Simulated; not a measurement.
# How long does CCSD(T) take for BSiH3S?

BSiH3S has 6 atoms, and is taken here as neutral and with spin multiplicity 1. A run at the CCSD(T)/def2-TZVPP level (157 basis functions) needed 12 s, on 2 threads of an Arm Neoverse V2. Every run below took under a minute.

Neighbour distances include: B–S 1.79 Å, B–Si 1.97 Å, S–H 1.39 Å, Si–H 1.53 Å. Single points, run with an electronic-structure code. Settings: def2-TZVPP (157 functions). Each one ran with 2 threads of an Arm Neoverse V2.

| Method | Energy (hartree) | Correlation energy (hartree) | HOMO–LUMO gap (eV) | Wall time | Notes |
| --- | --- | --- | --- | --- | --- |
| PBE-D4 | −713.95071 | – | – | 1.4 s |  |
| r²SCAN-D4 | −714.23443 | – | – | 3.0 s |  |
| B3LYP-D4 | −714.36095 | – | – | 1.9 s |  |
| PBE0-D4 | −714.01305 | – | 4.16 | 1.8 s |  |
| ωB97M-V | −714.24742 | – | – | 6.5 s |  |
| CCSD(T) | −713.31392 | −0.45488 | – | 12 s | 11 frozen orbitals |

On like hardware and at like settings, r²SCAN-D4 took about 2.2 times as long as PBE-D4, ωB97M-V about 4.8 times and CCSD(T) about 8.9 times.

The CCSD(T) run was launched with `dft run in.yaml --threads 2 --pin off --events-out ev --progress --plain --max-ram 4352MiB`.

Each time is the wall time of a single run on a shared host, where other jobs can slow it. The times of the program are those of a development build of December 2026. Unless noted, its times include a search for a lower state from other starts. Results belong to these settings; their convergence is not shown here.
